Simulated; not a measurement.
How long does CCSD(T) take for C5H8O2S?

C5H8O2S (SMILES CC(=O)C(=S)C(C)O) has 16 atoms, and is taken here as neutral and with spin multiplicity 1. A run at the CCSD(T)/def2-SVP level (156 basis functions) finished in 2.3 min, on 2 threads of an Intel Xeon at 2.5 GHz (Skylake/Cascade Lake).

Neighbour distances include: C–S 1.64 Å, C–O 1.22 to 1.39 Å, C–C 1.50 to 1.54 Å, O–H 0.98 Å. Single points, run with an electronic-structure code. Hardware for each run: 2 threads of an Intel Xeon at 2.5 GHz (Skylake/Cascade Lake).

Method   Basis                       Energy (hartree)  Correlation energy (hartree)  Wall time  Notes
MP2      def2-TZVPP (371 functions)  −742.84406        −1.47402                      53 s       12 frozen orbitals
CCSD(T)  def2-SVP (156 functions)    −742.12427        −1.28905                      2.3 min    12 frozen orbitals

No cost ratio is given, since the runs differ in settings.

Another geometry was used too. Neighbour distances include: C–S 1.63 Å, C–O 1.21 to 1.39 Å, C–C 1.50 to 1.55 Å, O–H 0.97 Å. Single point, computed with an electronic-structure code. Settings: def2-SVP (156 functions); no search from other starts. r²SCAN-D4 took 7.2 s on 2 threads of an Intel Xeon at 2.5 GHz (Skylake/Cascade Lake). Result: energy −743.36546 hartree, HOMO–LUMO gap 1.70 eV.

The CCSD(T)/def2-SVP run was launched with:
    dft run input.yaml --threads 2 --pin off --max-ram 5220MiB --events-out events.jsonl --progress --plain --runs-dir runs

Times are wall-clock times, each measured once on a host shared with other jobs, which makes it rough. The times of the program are those of a development build of December 2026. Unless noted, its times include a search for a lower state from other starts. The results hold for the settings shown, and need not be converged.
